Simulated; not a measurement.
# The cost of calculations on SnSi2S

SnSi2S (SMILES [Si]=[Sn]1[Si]=[S+]1) has 4 atoms, and is taken here with a charge of +1 and with spin multiplicity 2. A run at the r²SCAN-D4/def2-SVP level (80 basis functions) finished in 8.7 s, on 1 thread of an Arm Neoverse V2. Every run below took under a minute.

Neighbour distances: Sn–S 2.64 Å, Sn–Si 2.66 to 2.81 Å, Si–S 2.08 Å. Single points, computed with an electronic-structure code. Settings: unrestricted. Each one ran with 1 thread of an Arm Neoverse V2.
- r²SCAN-D4 (def2-SVP, 80 functions; no search from other starts; core potential): 8.7 s; energy −1190.87337 hartree
- HF (STO-3G, 54 functions): 17 s; energy −6927.47661 hartree

No cost ratio is given, since the runs differ in settings.

The r²SCAN-D4/def2-SVP run was launched with `dft run input.yaml --threads 1 --pin off --max-ram 2610MiB --events-out events.jsonl --progress --plain --runs-dir runs`.

Each time is the wall time of a single run on a shared host, where other jobs can slow it. The program was a development build of December 2026, and later builds may differ in speed. Unless noted, its times include a search for a lower state from other starts. Results belong to these settings; their convergence is not shown here.
